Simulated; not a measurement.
MgHSF at 3 levels of theory: results, times and hardware

MgHSF has 4 atoms, and is taken here as neutral and with spin multiplicity 3, which need not be its ground state. A run at the CCSD(T)/def2-TZVP level (106 basis functions) finished in 38 s, on 2 threads of an AMD EPYC 7R43 (Zen 3). Every run below took under a minute.

Neighbour distances: Mg–S 2.46 Å, Mg–F 1.71 Å, Mg–H 1.57 Å. Single points, computed with an electronic-structure code. Settings: unrestricted. Hardware for each run: 2 threads of an AMD EPYC 7R43 (Zen 3).

Method     Basis                    Energy (hartree)  Wall time  Notes
r²SCAN-D4  def2-SVP (55 functions)  −698.30708        3.6 s      no search from other starts
HF         STO-3G (24 functions)    −688.88575        0.45 s

No cost ratio is given, since the runs differ in settings.

Another geometry was used too. Neighbour distances: Mg–S 2.44 Å, Mg–F 1.76 Å, Mg–H 1.84 Å. Single point, computed with an electronic-structure code. Settings: def2-TZVP (106 functions); unrestricted. CCSD(T) (7 frozen orbitals) took 38 s on 2 threads of an AMD EPYC 7R43 (Zen 3). Result: energy −697.86673 hartree, correlation energy −0.64076 hartree.

The CCSD(T)/def2-TZVP run was launched with:
    dft run input.yaml --threads 2 --pin off --max-ram 5220MiB --events-out events.jsonl --progress --plain --runs-dir runs

Each time is the wall time of a single run on a shared host, where other jobs can slow it. The program was a development build of December 2026, and later builds may differ in speed. Unless noted, its times include a search for a lower state from other starts. Results belong to these settings; their convergence is not shown here.
